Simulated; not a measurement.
# The cost of calculations on C4H5BO3

C4H5BO3 (SMILES O=CC=C=CB(O)O) has 13 atoms, and is taken here as neutral and with spin multiplicity 1. A run at the r²SCAN-D4/def2-SVP level (137 basis functions) finished in 1.5 s, on 4 threads of an Arm Neoverse V1. Every run below took under ten seconds.

Neighbour distances include: C–O 1.21 Å, B–O 1.34 to 1.35 Å, C–C 1.29 to 1.46 Å, B–C 1.59 Å. Single points, computed with an electronic-structure code. Each one ran with 4 threads of an Arm Neoverse V1.
- r²SCAN-D4 (def2-SVP, 137 functions; no search from other starts): 1.5 s; energy −405.48706 hartree
- HF (STO-3G, 45 functions): 0.16 s; energy −398.41742 hartree

No cost ratio is given, since the runs differ in settings.

The r²SCAN-D4/def2-SVP run was launched with `dft run input.yaml --threads 4 --pin off --max-ram 7830MiB --events-out events.jsonl --progress --plain --runs-dir runs`.

Times are wall-clock times, each measured once on a shared host, where other jobs can slow it. The program was a development build of December 2026, and later builds may differ in speed. Unless noted, its times include a search for a lower state from other starts. The results hold for the settings shown, and need not be converged.
